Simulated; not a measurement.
# How long does CCSD(T) take for C3H5AlZn?

C3H5AlZn has 10 atoms, and is taken here as neutral and with spin multiplicity 1. A run at the CCSD(T)/def2-SVP level (116 basis functions) took 32 s, on 2 threads of an Intel Xeon at 2.5 GHz (Skylake/Cascade Lake). Every run below took under a minute.

Neighbour distances include: Zn–Al 2.81 Å, Al–C 1.94 to 2.32 Å, C–C 1.36 to 1.53 Å, Al–H 1.59 Å. Single points, run with an electronic-structure code. Each one ran with 2 threads of an Intel Xeon at 2.5 GHz (Skylake/Cascade Lake).

| Method | Basis | Energy (hartree) | Correlation energy (hartree) | Wall time | Notes |
| --- | --- | --- | --- | --- | --- |
| MP2 | def2-TZVPP (269 functions) | −2137.62336 | −1.39775 | 22 s | 13 frozen orbitals |
| CCSD(T) | def2-SVP (116 functions) | −2136.64805 | −0.87996 | 32 s | 13 frozen orbitals |

No cost ratio is given, since the runs differ in settings.

Another geometry was used too. Neighbour distances include: Zn–Al 2.52 Å, Al–C 1.99 to 2.33 Å, C–C 1.35 to 1.51 Å, Al–H 1.56 Å. Single point, run with an electronic-structure code. Settings: def2-SVP (116 functions); no search from other starts. r²SCAN-D4 took 4.8 s on 2 threads of an Intel Xeon at 2.5 GHz (Skylake/Cascade Lake). Result: energy −2138.54932 hartree, HOMO–LUMO gap 3.01 eV.

The CCSD(T)/def2-SVP run was launched with `dft run input.yaml --threads 2 --pin off --max-ram 4350MiB --events-out events.jsonl --progress --plain --runs-dir runs`.

Each time is the wall time of a single run on a host shared with other jobs, which makes it rough. The times of the program are those of a development build of December 2026. Unless noted, its times include a search for a lower state from other starts. The results hold for the settings shown, and need not be converged.
